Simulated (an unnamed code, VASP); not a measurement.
# How long does HSE06 take for CaZrN3?

The system is a crystal of composition CaZrN3. A run at the HSE06 level (5 atoms, 3×3×3 k mesh) needed 5.0 min in VASP, with 1 MPI rank on an Intel Xeon Platinum 8488C (Sapphire Rapids).

Starting cell: 5 atoms, space group Pm-3m, edges of 4.211 Å, angles of 90°, 14.93 Å³ per atom. Relaxation of cell and atoms, computed with the unnamed code. Further output: fields on a grid. Settings: plane waves to 420 eV with PAW; a 10×10×10 k mesh; no spin polarisation; PBE. Result: relaxed volume 15.03 Å³/atom, no gap.

Another cell: 5 atoms, space group Pm-3m, edges of 4.002 Å, angles of 90°, 12.82 Å³ per atom. Single point, run with VASP 6.6.1. Settings: plane waves to 520 eV with PAW (Ca_sv, N, Zr_sv); a 3×3×3 k mesh; no spin polarisation. HSE06 took 5.0 min with 1 MPI rank on an Intel Xeon Platinum 8488C (Sapphire Rapids). Result: no gap, pressure 15.0 GPa.

The time of HSE06 includes a first step with PBE, which took 5.3 s.

Each step of the HSE06 run was launched with `mpirun -np 1 vasp_std > vasp.out`.

Times are wall-clock times, each measured once on a shared host, where other jobs can slow it. The unnamed code was a development build of December 2026. The 3×3×3 mesh is coarse, and a denser one would cost more. The results hold for the settings shown, and need not be converged.
